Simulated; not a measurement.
# C4H8Si: results and run times by method

C4H8Si (SMILES C1=C[SiH2]CC1) has 13 atoms, and is taken here as neutral and with spin multiplicity 1. A run at the CCSD(T)/def2-SVP level (114 basis functions) finished in 9.6 s, on 2 threads of an Intel Xeon at 2.7 GHz. Every run below took under a minute.

Neighbour distances: Si–C 1.87 to 1.90 Å, C–C 1.34 to 1.54 Å, Si–H 1.50 Å, C–H 1.09 to 1.11 Å. Single points, run with an electronic-structure code. Hardware for each run: 2 threads of an Intel Xeon at 2.7 GHz.

| Method | Basis | Energy (hartree) | Correlation energy (hartree) | Wall time | Notes |
| --- | --- | --- | --- | --- | --- |
| MP2 | def2-TZVPP (278 functions) | −445.89816 | −0.78314 | 9.9 s | 9 frozen orbitals |
| CCSD(T) | def2-SVP (114 functions) | −445.56769 | −0.72549 | 9.6 s | 9 frozen orbitals |

No ratio is drawn from the two times, since the runs differ in settings.

Another geometry was used too. Neighbour distances: Si–C 1.87 to 1.91 Å, C–C 1.33 to 1.54 Å, Si–H 1.47 Å, C–H 1.08 to 1.09 Å. Single point, computed with an electronic-structure code. Settings: def2-SVP (114 functions); no search from other starts. r²SCAN-D4 took 2.6 s on 2 threads of an Intel Xeon at 2.7 GHz. Result: energy −446.38119 hartree.

The CCSD(T)/def2-SVP run was launched with `dft run input.yaml --threads 2 --pin off --max-ram 4350MiB --events-out events.jsonl --progress --plain --runs-dir runs`.

Each time is the wall time of a single run on a host shared with other jobs, which makes it rough. The program was a development build of December 2026, and later builds may differ in speed. Unless noted, its times include a search for a lower state from other starts. Results belong to these settings; their convergence is not shown here.
